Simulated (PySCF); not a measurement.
# How long does TPSSh take for CeH5O4?

CeH5O4 has 10 atoms, and is taken here with a charge of +1 and with spin multiplicity 1. A run at the TPSSh level (159 basis functions) took 15 s in PySCF, on 4 threads of an Arm Neoverse V1, building on an earlier run. Every run below took under a minute.

Neighbour distances: Ce–O 2.00 to 2.51 Å, O–H 0.97 Å. Single points with forces, run with PySCF 2.14.0. Settings: Ce def2-SVP with ECP28, O def2-SVP, H def2-SVP (159 functions); density fitting; started from an earlier run. Hardware for each run: 4 threads of an Arm Neoverse V1.

| Method | Energy (hartree) | HOMO–LUMO gap (eV) | Wall time |
| --- | --- | --- | --- |
| M06-L | −778.82828 | 2.90 | 16 s |
| TPSSh | −778.52437 | 3.99 | 15 s |

No cost ratio is given, because of a start from an earlier run.

The TPSSh run was launched with `OMP_NUM_THREADS=4 python run.py`.

Each time is the wall time of a single run on a shared host, where other jobs can slow it. Results belong to these settings; their convergence is not shown here.
